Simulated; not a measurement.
# The cost of calculations on C2H6BSi

C2H6BSi has 10 atoms, and is taken here with a charge of +1 and with spin multiplicity 1. A run at the CCSD(T)/def2-TZVPP level (219 basis functions) took 79 s, on 2 threads of an Arm Neoverse V1. Every run below took under five minutes.

Neighbour distances include: Si–C 2.15 to 2.30 Å, B–Si 2.02 Å, C–C 1.22 Å, Si–H 1.48 Å. Single points, computed with an electronic-structure code. Settings: def2-TZVPP (219 functions). Each run used 2 threads of an Arm Neoverse V1.
- PBE-D4: 2.7 s; energy −393.49699 hartree
- r²SCAN-D4: 6.0 s; energy −393.70313 hartree
- B3LYP-D4: 3.8 s; energy −393.84293 hartree
- PBE0-D4: 3.8 s; energy −393.54145 hartree, HOMO–LUMO gap 6.33 eV
- ωB97M-V: 12 s; energy −393.72021 hartree
- CCSD(T) (8 frozen orbitals): 79 s; energy −393.10669 hartree, correlation energy −0.58586 hartree

On like hardware and at like settings, r²SCAN-D4 took about 2.2 times as long as PBE-D4, ωB97M-V about 4.2 times and CCSD(T) about 29 times.

The CCSD(T) run was launched with `dft run in.yaml --threads 2 --pin off --events-out ev --progress --plain --max-ram 4352MiB`.

Each time is the wall time of a single run on a shared host, where other jobs can slow it. The program was a development build of December 2026, and later builds may differ in speed. Unless noted, its times include a search for a lower state from other starts. Results belong to these settings; their convergence is not shown here.
